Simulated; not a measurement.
# The cost of calculations on B4H4

B4H4 has 8 atoms, and is taken here with a charge of −1 and with spin multiplicity 2. A run at the RPA@PBE/def2-TZVPD level (184 basis functions) needed 4.0 s, on 4 threads of an Arm Neoverse V1, building on an earlier run. Every run below took under ten seconds.

Neighbour distances: B–B 1.63 to 1.85 Å, B–H 1.20 Å. Single points, computed with an electronic-structure code. Settings: def2-TZVPD (184 functions); unrestricted; no search from other starts; started from an earlier run. Each run used 4 threads of an Arm Neoverse V1.

| Method | Energy (hartree) | Correlation energy (hartree) | Wall time | Notes |
| --- | --- | --- | --- | --- |
| PBE-D4 | −101.62141 | – | 2.5 s |  |
| revPBE-D4 | −101.78259 | – | 2.5 s |  |
| B97M-V | −101.84127 | – | 8.0 s |  |
| r²SCAN-D4 | −101.71965 | – | 5.0 s | also forces |
| HF | −100.98899 | – | 2.4 s |  |
| HSE06-D4 | −101.63590 | – | 3.0 s |  |
| PBE0-D4 | −101.64463 | – | 3.0 s |  |
| ωB97M-V | −101.71707 | – | 8.5 s |  |
| MP2 | −101.42689 | −0.43791 | 2.0 s | 4 frozen orbitals |
| RPA@PBE | −101.73010 | −0.77003 | 4.0 s | 4 frozen orbitals |

No ratio to PBE-D4 is drawn for the higher levels, because of different settings or a start from an earlier run. The highest filled level lies above zero in at least one run, where the extra charge is then held only by the finite basis.

The RPA@PBE run was launched with `dft run in.yaml --threads 4 --pin off --events-out ev --progress --plain --max-ram 3916MiB`.

Each time is the wall time of a single run on a host shared with other jobs, which makes it rough. The times of the program are those of a development build of December 2026. The results hold for the settings shown, and need not be converged.
